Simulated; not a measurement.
# Timings for CAuClO: PBE, PBE0 and more

CAuClO has 4 atoms, and is taken here with a charge of −1 and with spin multiplicity 2. A run at the PBE0-D4/def2-TZVPD level (166 basis functions) needed 11 s, on 4 threads of an Intel Xeon Platinum 8581C (Emerald Rapids), building on an earlier run. Every run below took under a minute.

Neighbour distances: Au–Cl 2.23 Å, Au–C 1.88 Å, C–O 1.14 Å. Single points, computed with an electronic-structure code. Settings: def2-TZVPD (166 functions); unrestricted; no search from other starts; core potential; started from an earlier run. Each one ran with 4 threads of an Intel Xeon Platinum 8581C (Emerald Rapids).
- PBE-D4: 6.5 s; energy −709.16115 hartree
- r²SCAN-D4: 28 s; energy −709.39778 hartree
- PBE0-D4: 11 s; energy −709.14110 hartree

No ratio to PBE-D4 is drawn for r²SCAN-D4 or PBE0-D4, because of a start from an earlier run. The highest filled level lies above zero in at least one run, where the extra charge is then held only by the finite basis.

The PBE0-D4 run was launched with `dft run in.yaml --threads 4 --pin off --events-out ev --progress --plain --max-ram 3916MiB`.

Times are wall-clock times, each measured once on a host shared with other jobs, which makes it rough. The program was a development build of December 2026, and later builds may differ in speed. The results hold for the settings shown, and need not be converged.
